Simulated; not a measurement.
# What PBE and CCSDT(Q) cost for BGeHF

BGeHF has 4 atoms, and is taken here with a charge of +1 and with spin multiplicity 5, which need not be its ground state. A run at the CCSDT(Q)/cc-pVDZ level (60 basis functions) needed 76 s, on 1 thread of an Intel Xeon Platinum 8259CL (Cascade Lake). Every run below took under five minutes.

Neighbour distances: B–Ge 2.04 Å, B–F 1.31 Å, Ge–H 1.54 Å. Single points, run with an electronic-structure code. Settings: cc-pVDZ (60 functions); unrestricted. Hardware for each run: 1 thread of an Intel Xeon Platinum 8259CL (Cascade Lake).

| Method | Energy (hartree) | Correlation energy (hartree) | Wall time | Notes |
| --- | --- | --- | --- | --- |
| PBE | −2201.27415 | – | 1.7 s |  |
| B97M-V | −2201.28962 | – | 7.0 s |  |
| r²SCAN | −2201.65809 | – | 3.9 s | also forces |
| HF | −2199.55685 | – | 2.3 s |  |
| B3LYP | −2201.76007 | – | 2.7 s |  |
| CAM-B3LYP | −2201.78322 | – | 3.2 s |  |
| ωB97M-V | −2201.55410 | – | 12 s | also forces |
| B2PLYP | −2201.19576 | – | 4.5 s | 16 frozen orbitals |
| RPA@PBE | −2200.00827 | −0.49970 | 2.6 s | 16 frozen orbitals |
| CCSD(T) | −2199.87353 | −0.31667 | 15 s | 16 frozen orbitals; also forces |
| CCSDT(Q) | −2199.87570 | −0.31884 | 76 s | 16 frozen orbitals |

No ratio to PBE is drawn for the higher levels, because of different settings or searches for a lower state. CCSDT(Q) lies 2.17 millihartree below CCSD(T).

The CCSDT(Q) run was launched with `dft run in.yaml --threads 1 --pin off --events-out ev --progress --plain --max-ram 2393MiB`.

Each time is the wall time of a single run on a shared host, where other jobs can slow it. The program was a development build of December 2026, and later builds may differ in speed. Unless noted, its times include a search for a lower state from other starts. Results belong to these settings; their convergence is not shown here.
